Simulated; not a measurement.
# How long does MP2 take for CFO2S?

CFO2S (SMILES [O]SC(=O)F) has 5 atoms, and is taken here as neutral and with spin multiplicity 2. A run at the MP2/def2-TZVPP level (166 basis functions) took 7.5 s, on 1 thread of an Arm Neoverse V2. Every run below took under a minute.

Neighbour distances: S–O 1.51 Å, C–S 1.82 Å, C–F 1.33 Å, C–O 1.17 Å. Single points, run with an electronic-structure code. Settings: unrestricted. Each one ran with 1 thread of an Arm Neoverse V2.
- PBE0 (def2-TZVPD, 203 functions; also forces): 12 s; energy −686.25272 hartree, dipole 2.31 D
- MP2 (def2-TZVPP, 166 functions; 9 frozen orbitals): 7.5 s; energy −685.65586 hartree, correlation energy −1.00063 hartree
- CCSD(T) (def2-SVP, 74 functions; 9 frozen orbitals): 13 s; energy −684.96527 hartree, correlation energy −0.82523 hartree

No ratio to PBE0/def2-TZVPD is drawn for MP2/def2-TZVPP or CCSD(T)/def2-SVP, since the runs differ in settings.

Another geometry was used too. Neighbour distances: S–O 1.46 Å, C–S 1.82 Å, C–F 1.35 Å, C–O 1.18 Å. Single point, computed with an electronic-structure code. Settings: def2-SVP (74 functions); unrestricted; no search from other starts. r²SCAN-D4 took 2.6 s on 1 thread of an Arm Neoverse V2. Result: energy −686.02192 hartree.

The MP2/def2-TZVPP run was launched with `dft run input.yaml --threads 1 --pin off --max-ram 2610MiB --events-out events.jsonl --progress --plain --runs-dir runs`.

Each time is the wall time of a single run on a shared host, where other jobs can slow it. The program was a development build of December 2026, and later builds may differ in speed. Unless noted, its times include a search for a lower state from other starts. The results hold for the settings shown, and need not be converged.
